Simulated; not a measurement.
How long does CCSD(T) take for WOF4?

WOF4 has 6 atoms, and is taken here with a charge of −1 and with spin multiplicity 2. A run at the CCSD(T)/def2-SVPD level (150 basis functions) needed 5.4 min, on 4 threads of an Arm Neoverse V1, building on an earlier run. Every run below took under ten minutes.

Neighbour distances: W–F 1.94 Å, W–O 1.71 Å. Single points, run with an electronic-structure code. Settings: unrestricted; no search from other starts; core potential; started from an earlier run. Each run used 4 threads of an Arm Neoverse V1.

Method     Basis                       Energy (hartree)  Correlation energy (hartree)  Wall time  Notes
PBE-D4     def2-TZVPD (243 functions)  −541.88078        –                             6.0 s
B97M-V     def2-TZVPD (243 functions)  −542.10600        –                             19 s
r²SCAN-D4  def2-TZVPD (243 functions)  −542.12441        –                             12 s
PBE0-D4    def2-TZVPD (243 functions)  −541.79975        –                             17 s       also forces
ωB97M-V    def2-TZVPD (243 functions)  −542.06810        –                             23 s
ωB97X-V    def2-TZVPD (243 functions)  −542.07145        –                             20 s
MP2        def2-TZVPD (243 functions)  −541.21371        −1.66980                      9.5 s      5 frozen orbitals
RPA@PBE    def2-TZVPD (243 functions)  −541.83932        −2.41695                      25 s       5 frozen orbitals
CCSD(T)    def2-SVPD (150 functions)   −540.32484        −1.36694                      5.4 min    5 frozen orbitals

No ratio to PBE-D4/def2-TZVPD is drawn for the higher levels, because of different settings or a start from an earlier run. The highest filled level lies above zero in at least one run, where the extra charge is then held only by the finite basis.

The CCSD(T)/def2-SVPD run was launched with:
    dft run in.yaml --threads 4 --pin off --events-out ev --progress --plain --max-ram 4787MiB

Times are wall-clock times, each measured once on a shared host, where other jobs can slow it. The program was a development build of December 2026, and later builds may differ in speed. Results belong to these settings; their convergence is not shown here.
